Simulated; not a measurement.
# CH2OSSe: results and run times by method

CH2OSSe has 6 atoms, and is taken here with a charge of +1 and with spin multiplicity 2. A run at the r²SCAN0/ANO-RCC-VTZP level (165 basis functions) needed 2.3 min, on 2 threads of an Arm Neoverse V2. Every run below took under five minutes.

Neighbour distances include: C–Se 1.78 Å, C–S 1.74 Å, C–O 1.33 Å, S–H 1.34 Å. Single point, computed with an electronic-structure code. Settings: def2-TZVPD (198 functions); unrestricted. PBEsol-D4 took 13 s on 2 threads of an Arm Neoverse V2. Result: energy −2910.71499 hartree.

Another geometry was used too. Neighbour distances include: C–Se 1.76 Å, C–S 1.76 Å, C–O 1.32 Å, S–H 1.36 Å. The geometry need not be a minimum. Single point, computed with an electronic-structure code. Settings: ANO-RCC-VTZP (165 functions); unrestricted. r²SCAN0 took 2.3 min on 2 threads of an Arm Neoverse V2. Result: energy −2943.36029 hartree.

The r²SCAN0/ANO-RCC-VTZP run was launched with `dft run in.yaml --threads 2 --pin off --events-out ev --progress --plain --max-ram 4352MiB`.

Times are wall-clock times, each measured once on a host shared with other jobs, which makes it rough. The program was a development build of December 2026, and later builds may differ in speed. Unless noted, its times include a search for a lower state from other starts. Results belong to these settings; their convergence is not shown here.
